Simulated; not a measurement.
# How long does HSE06 take for Ga31GeP32?

The system is a supercell of composition Ga31GeP32 with a charge of −1 per cell. A run at the HSE06 level (64 atoms, 1×1×1 shifted k mesh) needed 22 s, on one NVIDIA GB200 GPU and 8 threads of an Arm Neoverse V2.

Cell: 64 atoms, edges of 10.877 Å, angles of 90°, 20.11 Å³ per atom. Single point with forces, populations and analysis of states, run with an electronic-structure code. Settings: plane waves to 420 eV with PAW; a 1×1×1 shifted k mesh; no spin polarisation; symmetry off. HSE06 took 22 s on one NVIDIA GB200 GPU and 8 threads of an Arm Neoverse V2. Result: gap 0.88 eV, largest force 0.145 eV/Å.

Starting cell: 64 atoms, edges of 10.877 Å, angles of 90°, 20.11 Å³ per atom. Its atoms' positions may differ from those above. Relaxation of the atoms, computed with an electronic-structure code. Further output: populations. Settings: plane waves to 420 eV with PAW; a 1×1×1 shifted k mesh; no spin polarisation; symmetry off. PBEsol took 4.7 s on one NVIDIA GB200 GPU and 8 threads of an Arm Neoverse V2. Result: gap 0.51 eV.

The HSE06 run was launched with `dft run in.yaml --threads 8 --pin off --max-ram 118750MiB --runs-dir r --events-out ev --progress --plain --backend cuda --devices 0, --max-vram 170GiB`.

Times are wall-clock times, each measured once on a host shared with other jobs, which makes it rough. Other jobs may have used the GPU too. The program was a development build of December 2026, and later builds may differ in speed. Gaps lie between the cell's highest filled and lowest empty level on the k mesh. Results belong to these settings; their convergence is not shown here.
